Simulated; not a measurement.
# What PBE and HSE06 cost for BSi31H

The system is a supercell of composition BSi31H with a charge of −1 per cell. A run at the HSE06 level (33 atoms, 1×1×1 shifted k mesh) needed 41 s, on 8 threads of an Intel Xeon Platinum 8259CL (Cascade Lake), building on an earlier run. Every run below took under a minute.

Cell: 33 atoms, edges of 9.474 Å, angles of 109.5°, 19.84 Å³ per atom. Single points with forces, computed with an electronic-structure code. Settings: a 1×1×1 shifted k mesh; spin-polarised; total moment held. Each run used 8 threads of an Intel Xeon Platinum 8259CL (Cascade Lake).
- LDA (plane waves to 420 eV with PAW (an earlier set)): 4.2 s; gap 0.24 eV, largest force 0.159 eV/Å, net moment 1.00 μB
- PBE (plane waves to 550 eV with PAW (an earlier set)): 6.5 s; gap 0.42 eV, largest force 0.037 eV/Å, net moment 1.00 μB
- r²SCAN (plane waves to 500 eV with PAW (an earlier set)): 11 s; gap 0.68 eV, largest force 0.102 eV/Å, net moment 1.00 μB
- HSE06 (plane waves to 420 eV with PAW (an earlier set); started from an earlier run; also populations, field gradients and analysis of states): 41 s; largest force 0.157 eV/Å

No ratio to PBE is drawn for r²SCAN or HSE06, since the runs differ in settings. At one k point in this cell, the results of HSE06 may be off.

The HSE06 run was launched with `dft run input.yaml --threads 8 --pin off --max-ram 18841MiB --backend cpu --events-out ev --progress --plain --runs-dir out`.

Times are wall-clock times, each measured once on a shared host, where other jobs can slow it. The program was a development build of December 2026, and later builds may differ in speed. With spin, its times can include a search for a lower state. Gaps lie between the cell's highest filled and lowest empty level on the k mesh. The 1×1×1 mesh is coarse, and a denser one would cost more. The results hold for the settings shown, and need not be converged.
